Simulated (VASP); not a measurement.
# The cost of calculations on WPd2In

The system is a crystal of composition WPd2In. A run at the r²SCAN+U level (8 atoms, 4×4×4 shifted k mesh) finished in 5.7 min in VASP, with 1 MPI rank on an Intel Xeon Platinum 8488C (Sapphire Rapids). Every run below took under ten minutes.

Cell: 8 atoms, space group Cm, edges of 5.201, 5.201 and 5.151 Å, angles of 101.5°, 101.5° and 100.9°, 16.24 Å³ per atom. Single points with forces and stress, computed with VASP 6.6.1. Settings: no spin polarisation.

| Method | Basis | k mesh | Gap (eV) | Pressure (GPa) | Largest force (eV/Å) | Wall time | Hardware | Notes |
| --- | --- | --- | --- | --- | --- | --- | --- | --- |
| PBE+U | PAW (In_d, Pd, W_sv), 500 eV | 4×4×4 | none | 10.0 | 2.241 | 2.9 min | 1 MPI rank, Intel Xeon Platinum 8375C (Ice Lake) | U = 3.59 eV on Pd |
| r²SCAN+U | PAW (In_d, Pd, W_sv), 550 eV | 4×4×4 shifted | – | 6.6 | 2.046 | 5.7 min | 1 MPI rank, Intel Xeon Platinum 8488C (Sapphire Rapids) | U = 3.59 eV on Pd |

No cost ratio is given, since the runs differ in hardware and settings. The forces show that the atoms are well away from equilibrium. The time of r²SCAN+U includes a first step with PBE, which took 1.7 min.

Each step of the r²SCAN+U run was launched with `mpirun -np 1 vasp_std > vasp.out`.

Each time is the wall time of a single run on a host shared with other jobs, which makes it rough. The results hold for the settings shown, and need not be converged.
